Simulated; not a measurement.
Be2: results and run times by method

Be2 has 2 atoms, and is taken here as neutral and with spin multiplicity 3, which need not be its ground state. A run at the CCSDT(Q)/cc-pVQZ level (110 basis functions) needed 4.2 min, on 1 thread of an Arm Neoverse V2. Every run below took under five minutes.

Neighbour distances: Be–Be 2.15 Å. The geometry need not be a minimum. Single points, run with an electronic-structure code.

Method    Basis                       Energy (hartree)  Correlation energy (hartree)  Dipole (D)  Wall time  Hardware                         Notes
BLYP      cc-pVQZ (110 functions)     −29.30619         –                             –           8.5 s      1 thread, Arm Neoverse V2        unrestricted
PBE       cc-pVQZ (110 functions)     −29.25276         –                             –           7.0 s      1 thread, Arm Neoverse V2        unrestricted
r²SCAN    cc-pVQZ (110 functions)     −29.29901         –                             1.23        18 s       1 thread, Arm Neoverse V2        unrestricted; also forces
HF        cc-pVQZ (110 functions)     −29.14859         –                             –           1.4 s      1 thread, Arm Neoverse V2        unrestricted
B3LYP     cc-pVQZ (110 functions)     −29.33206         –                             –           5.5 s      1 thread, Arm Neoverse V2        unrestricted
HSE06     aug-cc-pVTZ (92 functions)  −29.26241         –                             –           4.2 s      1 thread, AMD EPYC 9B45 (Zen 5)  unrestricted
r²SCAN0   cc-pVQZ (110 functions)     −29.30044         –                             –           13 s       1 thread, Arm Neoverse V2        unrestricted
B2PLYP    cc-pVQZ (110 functions)     −29.28168         –                             –           6.5 s      1 thread, Arm Neoverse V2        2 frozen orbitals; unrestricted
MP2       6-31G* (30 functions)       −29.15618         −0.05593                      –           0.09 s     1 thread, Arm Neoverse V2        2 frozen orbitals; restricted open-shell; no search from other starts
RPA@PBE   cc-pVQZ (110 functions)     −29.27734         −0.15324                      –           12 s       1 thread, Arm Neoverse V2        2 frozen orbitals; unrestricted
CCSD(T)   cc-pVQZ (110 functions)     −29.20644         −0.05786                      –           56 s       1 thread, Arm Neoverse V2        2 frozen orbitals; unrestricted; also forces
CCSDT(Q)  cc-pVQZ (110 functions)     −29.20709         −0.05851                      –           4.2 min    1 thread, Arm Neoverse V2        2 frozen orbitals; unrestricted
full CI   def2-TZVP (38 functions)    −29.19712         –                             –           2.4 s      1 thread, Arm Neoverse V2        2 frozen orbitals; restricted open-shell; also forces

No ratio to PBE/cc-pVQZ is drawn for the higher levels, because of different hardware or settings or searches for a lower state. CCSDT(Q)/cc-pVQZ lies 0.65 millihartree below CCSD(T)/cc-pVQZ.

Another geometry was used too. Neighbour distances: Be–Be 2.17 Å. Single points, run with an electronic-structure code. Each run used 1 thread of an Arm Neoverse V1.

Method          Basis                       Energy (hartree)  Wall time  Notes
PBE             aug-cc-pVDZ (46 functions)  −29.24866         4.0 s      unrestricted
SC-NEVPT2(4,6)  6-31G* (30 functions)       −29.18555         0.94 s     frozen core; restricted open-shell; also forces

No ratio is drawn from the two times, since the runs differ in settings.

The CCSDT(Q)/cc-pVQZ run was launched with:
    dft run in.yaml --threads 1 --pin off --events-out ev --progress --plain --max-ram 2393MiB

Times are wall-clock times, each measured once on a host shared with other jobs, which makes it rough. The program was a development build of December 2026, and later builds may differ in speed. Unless noted, its times include a search for a lower state from other starts. Results belong to these settings; their convergence is not shown here.
